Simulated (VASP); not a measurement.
# KF (Fm-3m) in VASP: settings compared, part 2 of 2

VASP 6.6.1. Earlier steps stand in the parts before.

### 3 Band structure, TB-mBJ

The input, POSCAR:

```
KF
1.0
    0.0000000000      2.6718500000      2.6718500000
    2.6718500000      0.0000000000      2.6718500000
    2.6718500000      2.6718500000      0.0000000000
K F
1 1
Direct
    0.0000000000      0.0000000000      0.0000000000
    0.5000000000      0.5000000000      0.5000000000
```

The input, INCAR.step1:

```
SYSTEM = KF
ISMEAR = 0
SIGMA = 0.03
LWAVE = .True.
LCHARG = .False.
NBANDS = 30
PREC = Accurate
LASPH = .True.
LREAL = .False.
ALGO = Normal
EDIFF = 1E-7
NELM = 120
GGA_COMPAT = .False.
ENCUT = 640
EFERMI = MIDGAP
GGA = PE
```

The input, INCAR.step2:

```
SYSTEM = KF
METAGGA = MBJ
ISMEAR = 0
SIGMA = 0.03
LWAVE = .False.
LCHARG = .False.
NBANDS = 30
PREC = Accurate
LASPH = .True.
LREAL = .False.
ALGO = Normal
EDIFF = 1E-7
NELM = 120
GGA_COMPAT = .False.
ENCUT = 640
EFERMI = MIDGAP
LMIXTAU = .True.
ISTART = 1
```

The input, KPOINTS:

```
Automatic mesh
0
Gamma
  11 11 11
  0 0 0
```

The input, KPOINTS_OPT:

```
path GXWKGLUWLK,UX
32
line-mode
reciprocal
 0.0000000000  0.0000000000  0.0000000000  G
 0.5000000000  0.0000000000  0.5000000000  X

 0.5000000000  0.0000000000  0.5000000000  X
 0.5000000000  0.2500000000  0.7500000000  W

 0.5000000000  0.2500000000  0.7500000000  W
 0.3750000000  0.3750000000  0.7500000000  K

 0.3750000000  0.3750000000  0.7500000000  K
 0.0000000000  0.0000000000  0.0000000000  G

 0.0000000000  0.0000000000  0.0000000000  G
 0.5000000000  0.5000000000  0.5000000000  L

 0.5000000000  0.5000000000  0.5000000000  L
 0.6250000000  0.2500000000  0.6250000000  U

 0.6250000000  0.2500000000  0.6250000000  U
 0.5000000000  0.2500000000  0.7500000000  W

 0.5000000000  0.2500000000  0.7500000000  W
 0.5000000000  0.5000000000  0.5000000000  L

 0.5000000000  0.5000000000  0.5000000000  L
 0.3750000000  0.3750000000  0.7500000000  K

 0.6250000000  0.2500000000  0.6250000000  U
 0.5000000000  0.0000000000  0.5000000000  X
```

Potentials or basis: VASP PAW PBE potentials, release 64 (K_sv, F).

Run with:

```sh
$ cat potpaw_PBE.64/K_sv/POTCAR potpaw_PBE.64/F/POTCAR > POTCAR
$ cp INCAR.step1 INCAR
$ mpirun -np 1 vasp_std > vasp.out
$ cp INCAR.step2 INCAR
$ mpirun -np 1 vasp_std > vasp.out
```

Run time: 4.1 min. Hardware: 1 thread of Intel Xeon 6975P-C (Granite Rapids), shared host; peak memory 0.25 GiB.

It converged, with:

| Item | Value |
| --- | --- |
| Band gap on the k mesh | 10.19 eV |
| Band gap along the path | 10.19 eV |

Levels at the corners of the path, in eV from the valence-band top:
```csv
point,band 6,band 7,band 8,band 9,band 10,band 11
Γ,0.00,0.00,0.00,10.19,12.32,12.32
X,-0.13,-0.04,-0.04,10.94,12.00,13.77
X,-0.13,-0.04,-0.04,10.94,12.00,13.77
W,-0.26,-0.10,-0.10,12.24,12.24,12.48
W,-0.26,-0.10,-0.10,12.24,12.24,12.48
K,-0.20,-0.14,-0.12,11.58,12.49,13.20
K,-0.20,-0.14,-0.12,11.58,12.49,13.20
Γ,0.00,0.00,0.00,10.19,12.32,12.32
Γ,0.00,0.00,0.00,10.19,12.32,12.32
L,-0.44,-0.23,-0.23,11.77,13.13,13.13
L,-0.44,-0.23,-0.23,11.77,13.13,13.13
U,-0.20,-0.14,-0.12,11.58,12.49,13.20
U,-0.20,-0.14,-0.12,11.58,12.49,13.20
W,-0.26,-0.10,-0.10,12.24,12.24,12.48
W,-0.26,-0.10,-0.10,12.24,12.24,12.48
L,-0.44,-0.23,-0.23,11.77,13.13,13.13
L,-0.44,-0.23,-0.23,11.77,13.13,13.13
K,-0.20,-0.14,-0.12,11.58,12.49,13.20
U,-0.20,-0.14,-0.12,11.58,12.49,13.20
X,-0.13,-0.04,-0.04,10.94,12.00,13.77
```

### 4 Band structure, TB-mBJ

POSCAR is that of step 3.

The input, INCAR.step1:

```
SYSTEM = KF
ISMEAR = 0
SIGMA = 0.03
LWAVE = .True.
LCHARG = .False.
NBANDS = 20
PREC = Accurate
LASPH = .True.
LREAL = .False.
ALGO = Normal
EDIFF = 1E-6
NELM = 120
GGA_COMPAT = .False.
ENCUT = 460
EFERMI = MIDGAP
GGA = PE
```

The input, INCAR.step2:

```
SYSTEM = KF
METAGGA = MBJ
ISMEAR = 0
SIGMA = 0.03
LWAVE = .False.
LCHARG = .False.
NBANDS = 20
PREC = Accurate
LASPH = .True.
LREAL = .False.
ALGO = Normal
EDIFF = 1E-6
NELM = 120
GGA_COMPAT = .False.
ENCUT = 460
EFERMI = MIDGAP
LMIXTAU = .True.
ISTART = 1
```

The input, KPOINTS:

```
Automatic mesh
0
Gamma
  6 6 6
  0 0 0
```

Edit KPOINTS_OPT of step 3 so:

```diff
@@ -1,3 +1,3 @@
 path GXWKGLUWLK,UX
-32
+12
 line-mode
```

Run with:

```sh
$ cat potpaw_PBE.64/K_sv/POTCAR potpaw_PBE.64/F/POTCAR > POTCAR
$ cp INCAR.step1 INCAR
$ mpirun -np 1 vasp_std > vasp.out
$ cp INCAR.step2 INCAR
$ mpirun -np 1 vasp_std > vasp.out
```

Run time: 65 s. Hardware: 1 thread of AMD EPYC 9R45 (Zen 5), shared host; peak memory 0.14 GiB.

The run converged. Its results:

* Band gap on the k mesh: 10.20 eV
* Band gap along the path: 10.20 eV

Levels at the corners of the path, in eV from the valence-band top:
```csv
point,band 6,band 7,band 8,band 9,band 10,band 11
Γ,0.00,0.00,0.00,10.20,12.30,12.30
X,-0.13,-0.04,-0.04,10.94,11.98,13.75
X,-0.13,-0.04,-0.04,10.94,11.98,13.75
W,-0.26,-0.10,-0.10,12.23,12.23,12.46
W,-0.26,-0.10,-0.10,12.23,12.23,12.46
K,-0.20,-0.14,-0.12,11.57,12.47,13.19
K,-0.20,-0.14,-0.12,11.57,12.47,13.19
Γ,0.00,0.00,0.00,10.20,12.30,12.30
Γ,0.00,0.00,0.00,10.20,12.30,12.30
L,-0.44,-0.24,-0.24,11.77,13.11,13.11
L,-0.44,-0.24,-0.24,11.77,13.11,13.11
U,-0.20,-0.14,-0.12,11.57,12.47,13.19
U,-0.20,-0.14,-0.12,11.57,12.47,13.19
W,-0.26,-0.10,-0.10,12.23,12.23,12.46
W,-0.26,-0.10,-0.10,12.23,12.23,12.46
L,-0.44,-0.24,-0.24,11.77,13.11,13.11
L,-0.44,-0.24,-0.24,11.77,13.11,13.11
K,-0.20,-0.14,-0.12,11.57,12.47,13.19
U,-0.20,-0.14,-0.12,11.57,12.47,13.19
X,-0.13,-0.04,-0.04,10.94,11.98,13.75
```

Caveat: the cutoff is under 1.25 times the usual one of these potentials, so pressure, stress and relaxed cells hold a basis-set (Pulay) error.

### 5 Band structure, TB-mBJ

POSCAR is that of step 4.

The input, INCAR.step1:

```
SYSTEM = KF
ISMEAR = 0
SIGMA = 0.03
LWAVE = .True.
LCHARG = .False.
NBANDS = 30
PREC = Accurate
LASPH = .True.
LREAL = .False.
ALGO = Normal
EDIFF = 1E-7
NELM = 120
GGA_COMPAT = .False.
ENCUT = 640
EFERMI = MIDGAP
GGA = PE
```

The input, INCAR.step2:

```
SYSTEM = KF
METAGGA = MBJ
ISMEAR = 0
SIGMA = 0.03
LWAVE = .False.
LCHARG = .False.
NBANDS = 30
PREC = Accurate
LASPH = .True.
LREAL = .False.
ALGO = Normal
EDIFF = 1E-7
NELM = 120
GGA_COMPAT = .False.
ENCUT = 640
EFERMI = MIDGAP
LMIXTAU = .True.
ISTART = 1
```

The input, KPOINTS:

```
Automatic mesh
0
Gamma
  11 11 11
  0 0 0
```

Edit KPOINTS_OPT of step 4 so:

```diff
@@ -1,3 +1,3 @@
 path GXWKGLUWLK,UX
-12
+32
 line-mode
```

Run with:

```sh
$ cat potpaw_PBE.64/K_sv/POTCAR potpaw_PBE.64/F/POTCAR > POTCAR
$ cp INCAR.step1 INCAR
$ mpirun -np 1 vasp_std > vasp.out
$ cp INCAR.step2 INCAR
$ mpirun -np 1 vasp_std > vasp.out
```

It took 6.1 min on 1 thread of AMD EPYC 9R45 (Zen 5), shared host; peak memory 0.23 GiB.

The run converged. Its results:

* Band gap on the k mesh: 10.19 eV
* Band gap along the path: 10.19 eV

Levels at the corners of the path, in eV from the valence-band top:
```csv
point,band 6,band 7,band 8,band 9,band 10,band 11
Γ,0.00,0.00,0.00,10.19,12.32,12.32
X,-0.13,-0.04,-0.04,10.94,12.00,13.77
X,-0.13,-0.04,-0.04,10.94,12.00,13.77
W,-0.26,-0.10,-0.10,12.24,12.24,12.48
W,-0.26,-0.10,-0.10,12.24,12.24,12.48
K,-0.20,-0.14,-0.12,11.58,12.49,13.20
K,-0.20,-0.14,-0.12,11.58,12.49,13.20
Γ,0.00,0.00,0.00,10.19,12.32,12.32
Γ,0.00,0.00,0.00,10.19,12.32,12.32
L,-0.44,-0.23,-0.23,11.77,13.13,13.13
L,-0.44,-0.23,-0.23,11.77,13.13,13.13
U,-0.20,-0.14,-0.12,11.58,12.49,13.20
U,-0.20,-0.14,-0.12,11.58,12.49,13.20
W,-0.26,-0.10,-0.10,12.24,12.24,12.48
W,-0.26,-0.10,-0.10,12.24,12.24,12.48
L,-0.44,-0.23,-0.23,11.77,13.13,13.13
L,-0.44,-0.23,-0.23,11.77,13.13,13.13
K,-0.20,-0.14,-0.12,11.58,12.49,13.20
U,-0.20,-0.14,-0.12,11.58,12.49,13.20
X,-0.13,-0.04,-0.04,10.94,12.00,13.77
```

### 6 Elastic constants, BLYP+D3(BJ)

The input, INCAR:

```
AGGAC = 1.0 ; AGGAX = 1.0
ALDAC = 0.0 ; ALDAX = 1.0
ALGO = Normal ; EDIFF = 1E-8
ENCUT = 600 ; GGA = B5
GGA_COMPAT = F ; IBRION = 6
ISIF = 3 ; ISMEAR = -1
IVDW = 12 ; LASPH = T
LCHARG = T ; LREAL = F
LWAVE = F ; NBANDS = 15
NELM = 120 ; NFREE = 2
NSW = 1 ; POTIM = 0.015
PREC = Accurate ; SIGMA = 0.1
VDW_A1 = 0.4298 ; VDW_A2 = 4.2359
VDW_S6 = 1.0 ; VDW_S8 = 2.6996
```

The input, KPOINTS:

```
k-points
0
Gamma
  7 7 7
```

POSCAR is that of step 5.

Potentials or basis: VASP PAW PBE potentials, release 64 (K_sv, F).

Run with:

```sh
$ cat potpaw_PBE.64/K_sv/POTCAR potpaw_PBE.64/F/POTCAR > POTCAR
$ mpirun -np 1 vasp_std > vasp.out
```

Wall time 12 min (1 thread of Intel Xeon Platinum 8259CL at 2.50GHz (Skylake/Cascade Lake), shared host); peak memory 0.27 GiB.

Results (log left out):

- Elastic constants C11, C12, C44: 74, 10, 12 GPa
- Voigt bulk modulus: 31 GPa
- Highest phonon frequency at Γ, LO-TO splitting left out: 194 cm⁻¹
- Dispersion energy per atom: -0.374 eV

Phonon frequencies in cm⁻¹ (negative: imaginary):
| q point | frequencies |
| --- | --- |
| (0.000, 0.000, 0.000) | 0 0 0 194 194 194 |

Elastic tensor in Voigt notation (GPa, in the Cartesian axes of the cell as first typed):
```
74 10 10  0  0  0
10 74 10  0  0  0
10 10 74  0  0  0
 0  0  0 12  0  0
 0  0  0  0 12  0
 0  0  0  0  0 12
```

Clamped-ion elastic tensor (GPa):
```
74 10 10  0  0  0
10 74 10  0  0  0
10 10 74  0  0  0
 0  0  0 12  0  0
 0  0  0  0 12  0
 0  0  0  0  0 12
```

Pressure term: the cell is under a tension of 0.89 GPa (a pressure of −0.89 GPa), the mean of the first three numbers on OUTCAR's first "in kB" line. By convention, VASP's IBRION = 6 tables give the curvature of the energy in logarithmic strain, while the moduli and stability follow from the slopes of stress against strain. In a stressed cell the two differ by the pressure in the nine constants of the upper-left block (C11, C12, …, C33). So 0.89 GPa was taken from those nine, and the others, such as C44, are unchanged. That makes C11 74 GPa in place of 75, and the Voigt bulk modulus 31 GPa in place of 32.

Caveat: three body term missing; the PAW data sets were made with another functional, which shifts forces and pressure a little.

### 7 Summary

| task | level | k mesh | cutoff (eV) | smearing | tolerance level | purpose | route | dipole correction | ions in elastic constants | gap on the mesh (eV) |
| --- | --- | --- | --- | --- | --- | --- | --- | --- | --- | --- |
| band structure | TB-mBJ | 6 × 6 × 6 | 460 | gaussian 0.03 eV | standard | bands | KPOINTS_OPT | - | - | 10.20 |
| band structure | TB-mBJ | 11 × 11 × 11 | 640 | gaussian 0.03 eV | standard | bands | KPOINTS_OPT | - | - | 10.19 |
| elastic constants | BLYP+D3(BJ) | 7 × 7 × 7 | 600 | fermi-dirac 0.1 eV | - | - | - | no | relaxed | - |

Alike in all rows: potentials or basis VASP PAW PBE potentials, release 64 (K_sv, F); no spin polarisation; cell as given.

Caveats: the cutoff is under 1.25 times the usual one of these potentials, so pressure, stress and relaxed cells hold a basis-set (Pulay) error (at least some runs); three body term missing (at least some runs); the PAW data sets were made with another functional, which shifts forces and pressure a little (at least some runs).

Absolute energies hang on the potentials; compare differences alone.
